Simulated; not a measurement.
# C3HO at 2 levels of theory: results, times and hardware

C3HO (SMILES [CH+]=C=C=O) has 5 atoms, and is taken here with a charge of +1 and with spin multiplicity 3, which need not be its ground state. A run at the CCSD(T)/def2-TZVPP level (138 basis functions) finished in 96 s, on 2 threads of an Intel Xeon at 2.5 GHz (Skylake/Cascade Lake).

Neighbour distances: C–O 1.14 Å, C–C 1.32 Å, C–H 1.09 Å. Single point, computed with an electronic-structure code. Settings: def2-TZVPP (138 functions); unrestricted. CCSD(T) (4 frozen orbitals) took 96 s on 2 threads of an Intel Xeon at 2.5 GHz (Skylake/Cascade Lake). Result: energy −189.29124 hartree, correlation energy −0.64267 hartree.

Another geometry was used too. Neighbour distances: C–O 1.12 Å, C–C 1.21 to 1.33 Å, C–H 1.08 Å. Single point, run with an electronic-structure code. Settings: def2-TZVPD (160 functions); unrestricted. PBE0 took 20 s on 2 threads of an Intel Xeon at 2.5 GHz (Skylake/Cascade Lake). Result: energy −189.43500 hartree.

The CCSD(T)/def2-TZVPP run was launched with `dft run input.yaml --threads 2 --pin off --max-ram 4350MiB --events-out events.jsonl --progress --plain --runs-dir runs`.

Each time is the wall time of a single run on a host shared with other jobs, which makes it rough. The times of the program are those of a development build of December 2026. Unless noted, its times include a search for a lower state from other starts. Results belong to these settings; their convergence is not shown here.
